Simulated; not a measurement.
The cost of calculations on GaAlBSiH4Cl

GaAlBSiH4Cl has 9 atoms, and is taken here as neutral and with spin multiplicity 1. A run at the CCSD(T)/def2-SVP level (120 basis functions) finished in 10 s, on 2 threads of an Intel Xeon Platinum 8375C (Ice Lake). Every run below took under a minute.

Neighbour distances include: Ga–Cl 2.16 Å, Ga–Si 2.74 Å, Ga–Al 2.50 Å, B–Si 1.88 Å. Single points, computed with an electronic-structure code. Hardware for each run: 2 threads of an Intel Xeon Platinum 8375C (Ice Lake).

Method   Basis                       Energy (hartree)  Correlation energy (hartree)  Wall time  Notes
MP2      def2-TZVPP (261 functions)  −2941.34269       −0.71681                      9.6 s      25 frozen orbitals
CCSD(T)  def2-SVP (120 functions)    −2940.66710       −0.66088                      10 s       25 frozen orbitals

No ratio is drawn from the two times, since the runs differ in settings.

The CCSD(T)/def2-SVP run was launched with:
    dft run input.yaml --threads 2 --pin off --max-ram 4350MiB --events-out events.jsonl --progress --plain --runs-dir runs

Each time is the wall time of a single run on a host shared with other jobs, which makes it rough. The times of the program are those of a development build of December 2026. Unless noted, its times include a search for a lower state from other starts. Results belong to these settings; their convergence is not shown here.
